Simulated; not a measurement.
# C4H11NSi: results and run times by method

C4H11NSi (SMILES CC1C[Si]1(C)N) has 17 atoms, and is taken here as neutral and with spin multiplicity 1. A geometry optimisation at the B3LYP/def2-SVP level (143 basis functions) needed 74 s, on 2 threads of an Arm Neoverse V1. Every run below took under five minutes.

Neighbour distances at the start include: Si–N 1.64 Å, Si–C 1.82 to 1.89 Å, C–C 1.45 to 1.47 Å, N–H 1.01 to 1.03 Å. Geometry optimisations, computed with an electronic-structure code.
- HF (STO-3G, 45 functions; no search from other starts): 74 s on 1 thread of an Intel Xeon at 2.5 GHz (Skylake/Cascade Lake); energy −495.37101 hartree, dipole 1.04 D
- B3LYP (def2-SVP, 143 functions): 74 s on 2 threads of an Arm Neoverse V1; energy −503.06462 hartree, dipole 1.24 D
- PBE0-D4 (def2-SVP, 143 functions): 42 s on 2 threads of an Intel Xeon 6975P-C (Granite Rapids); energy −502.68009 hartree, dipole 1.19 D

No ratio to HF/STO-3G is drawn for B3LYP/def2-SVP or PBE0-D4/def2-SVP, since the runs differ in hardware and settings.

The B3LYP/def2-SVP run was launched with `dft run input.yaml --threads 2 --pin off --max-ram 3072MiB --backend cpu --events-out ev --progress --plain --runs-dir out`.

Each time is the wall time of a single run on a shared host, where other jobs can slow it. The program was a development build of December 2026, and later builds may differ in speed. Unless noted, its times include a search for a lower state from other starts. The results hold for the settings shown, and need not be converged.
